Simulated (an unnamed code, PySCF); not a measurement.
# C7H8: results and run times by method

C7H8 (SMILES C#CC(=C)C=CC) has 15 atoms, and is taken here as neutral and with spin multiplicity 1. A TDDFT calculation at the PBE0/def2-SVPD level (204 basis functions) finished in PySCF.

Neighbour distances: C–C 1.20 to 1.49 Å, C–H 1.05 to 1.09 Å. Single points, computed with the unnamed code. Each run used 2 threads of an Arm Neoverse V1.
- r²SCAN-D4 (def2-SVP, 138 functions; no search from other starts): 3.6 s; energy −271.07426 hartree, HOMO–LUMO gap 3.81 eV
- HF (STO-3G, 43 functions): 0.26 s; energy −266.32280 hartree

No cost ratio is given, since the runs differ in settings.

Neighbour distances: C–C 1.20 to 1.49 Å, C–H 1.05 to 1.09 Å. TDDFT calculation with polarisability, computed with PySCF 2.14.0 (with in-house routines). Settings: def2-SVPD (204 functions); density fitting; PBE0 (6 singlets and 2 triplets). Result: lowest singlet excitation 5.24 eV, HOMO–LUMO gap 5.45 eV.

The r²SCAN-D4/def2-SVP run was launched with `dft run input.yaml --threads 2 --pin off --max-ram 5220MiB --events-out events.jsonl --progress --plain --runs-dir runs`.

Each time is the wall time of a single run on a shared host, where other jobs can slow it. The unnamed code was a development build of December 2026, and later builds may differ in speed. Unless noted, its times include a search for a lower state from other starts. The results hold for the settings shown, and need not be converged.
